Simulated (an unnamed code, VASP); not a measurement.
# Timings for Na2BrF: PBE, G₀W₀@PBE and more

The system is a crystal of composition Na2BrF. A run at the G₀W₀@PBE level (4 atoms, 6×6×4 k mesh) finished in 50 min in VASP, with 1 MPI rank on an AMD EPYC (Zen 5).

Cell: 4 atoms, space group P4/mmm, edges of 3.889, 3.889 and 5.431 Å, angles of 90°, 20.53 Å³ per atom. Single points, run with VASP 6.6.1. Settings: no spin polarisation.

| Method | Basis | k mesh | Gap (eV) | Pressure (GPa) | Wall time | Hardware | Notes |
| --- | --- | --- | --- | --- | --- | --- | --- |
| PBE | PAW (Br, F, Na_pv), 600 eV | 6×6×4 | 4.62 | 1.3 | 31 s | 1 MPI rank, AMD EPYC (Zen 5) | also forces and stress |
| r²SCAN | PAW (Br, F, Na_pv), 660 eV | 6×6×4 | 5.40 | −0.3 | 2.7 min | 1 MPI rank, AMD EPYC (Zen 5) | also forces and stress |
| HSE06 | PAW (Br, F, Na_pv), 520 eV | 4×4×4 | 6.07 | 0.6 | 28 min | 1 MPI rank, AMD EPYC (Zen 5) | also forces and stress |
| PBE0 | PAW (Br, F, Na_pv), 520 eV | 4×4×4 | 6.81 | 0.6 | 22 min | 1 MPI rank, Intel Xeon | also forces and stress |
| G₀W₀@LDA | PAW (Br_GW, F_GW, Na_sv_GW), 500 eV | 2×2×2 | 7.32 | – | 4.3 min | 1 MPI rank, Intel Xeon | 231 bands; screening to 200 eV; PRECFOCK = Fast |
| G₀W₀@PBE | PAW (Br_GW, F_GW, Na_sv_GW), 500 eV | 6×6×4 | 7.49 | – | 50 min | 1 MPI rank, AMD EPYC (Zen 5) | 149 bands; screening to 80 eV; PRECFOCK = Fast |
| G₀W₀@PBEsol | PAW (Br_GW, F_GW, Na_sv_GW), 500 eV | 4×4×2 | 7.42 | – | 6.4 min | 1 MPI rank, AMD EPYC (Zen 5) | 46 bands; screening to 60 eV; PRECFOCK = Fast |

No ratio to PBE is drawn for the higher levels, since the runs differ in hardware or settings. The 7.32 eV of G₀W₀@LDA is a quasiparticle gap; its starting point has 4.22 eV. The times of r²SCAN, HSE06 and PBE0 include a first step with PBE, which took 41 s, 17 s and 16 s. Of the 6.4 min for G₀W₀@PBEsol, the GW step itself took 1.7 min.

The cell is the same as above. Single points, run with the unnamed code. Settings: no spin polarisation.

| Method | Basis | k mesh | Gap (eV) | Pressure (GPa) | Notes |
| --- | --- | --- | --- | --- | --- |
| PBE | PAW, 420 eV | 4×4×4 | 4.62 | 1.3 | also forces, stress and fields on a grid |
| r²SCAN | PAW, 500 eV | 6×6×4 | 5.39 | 0.0 | also forces and stress |
| HSE06 | PAW, 420 eV | 4×4×2 | 6.08 | 0.7 | also forces and stress |
| G₀W₀@PBE | PAW, 420 eV | 4×4×2 | 7.64 | – | 567 empty bands; screening to 210 eV; contour deformation |

No ratio to PBE is drawn for r²SCAN, HSE06 or G₀W₀@PBE, since the runs differ in hardware or settings. The 7.64 eV of G₀W₀@PBE is a quasiparticle gap; its starting point has 4.62 eV.

Starting cell: 4 atoms, space group P4/mmm, edges of 3.952, 3.952 and 5.516 Å, angles of 90°, 21.54 Å³ per atom. Relaxation of cell and atoms, computed with VASP 6.6.1. Settings: plane waves to 660 eV with PAW (Br, F, Na_pv); a 6×6×4 k mesh; no spin polarisation. r²SCAN took 16 min with 1 MPI rank on an Intel Xeon. Result: relaxed volume 20.34 Å³/atom, gap 5.43 eV.

The time of r²SCAN includes a first relaxation with PBE, which took 70 s.

Each step of the G₀W₀@PBE (VASP) run was launched with `mpirun -np 1 vasp_std > vasp.out`.

Each time is the wall time of a single run on a shared host, where other jobs can slow it. The unnamed code was a development build of December 2026. Gaps are read on the k mesh, which can miss the band edges. The 2×2×2 mesh is coarse, and a denser one would cost more. Results belong to these settings; their convergence is not shown here.
